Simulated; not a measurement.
What PBE and CCSD(T) cost for C3H9BeN

C3H9BeN has 14 atoms, and is taken here as neutral and with spin multiplicity 1. A run at the CCSD(T)/def2-TZVP level (197 basis functions) needed 3.3 min, on 2 threads of an Arm Neoverse N1, building on an earlier run. Every run below took under five minutes.

Neighbour distances: C–N 1.45 Å, Be–N 1.52 Å, Be–C 1.68 Å, C–H 1.11 to 1.12 Å. Single points, run with an electronic-structure code. Settings: no search from other starts. Each run used 2 threads of an Arm Neoverse N1.

Method        Basis                      Energy (hartree)  Correlation energy (hartree)  HOMO–LUMO gap (eV)  Dipole (D)  Wall time  Notes
PBE-D4        def2-TZVP (197 functions)  −189.05495        –                             4.38                –           4.4 s      started from an earlier run
revPBE-D4     def2-TZVP (197 functions)  −189.29119        –                             4.34                –           4.4 s      started from an earlier run
r²SCAN-D4     def2-TZVP (197 functions)  −189.20222        –                             5.17                0.61        11 s       started from an earlier run; also forces
HF            6-31G (63 functions)       −187.87622        –                             13.21               –           0.65 s
CAM-B3LYP-D4  def2-TZVP (197 functions)  −189.22030        –                             8.18                –           6.5 s      started from an earlier run
PBE0-D4       def2-TZVP (197 functions)  −189.08561        –                             6.23                –           6.0 s      started from an earlier run
ωB97M-V       def2-TZVP (197 functions)  −189.21369        –                             9.33                –           20 s       started from an earlier run
PBE-QIDH      def2-TZVP (197 functions)  −189.04993        –                             –                   –           11 s       4 frozen orbitals; started from an earlier run
RPA@PBE       def2-TZVP (197 functions)  −189.31575        −1.34334                      –                   –           12 s       4 frozen orbitals; started from an earlier run
CCSD(T)       def2-TZVP (197 functions)  −188.89614        −0.88131                      –                   –           3.3 min    4 frozen orbitals; started from an earlier run

No ratio to PBE-D4/def2-TZVP is drawn for the higher levels, because of different settings or a start from an earlier run.

The CCSD(T)/def2-TZVP run was launched with:
    dft run in.yaml --threads 2 --pin off --events-out ev --progress --plain --max-ram 4352MiB

Times are wall-clock times, each measured once on a shared host, where other jobs can slow it. The program was a development build of December 2026, and later builds may differ in speed. Results belong to these settings; their convergence is not shown here.
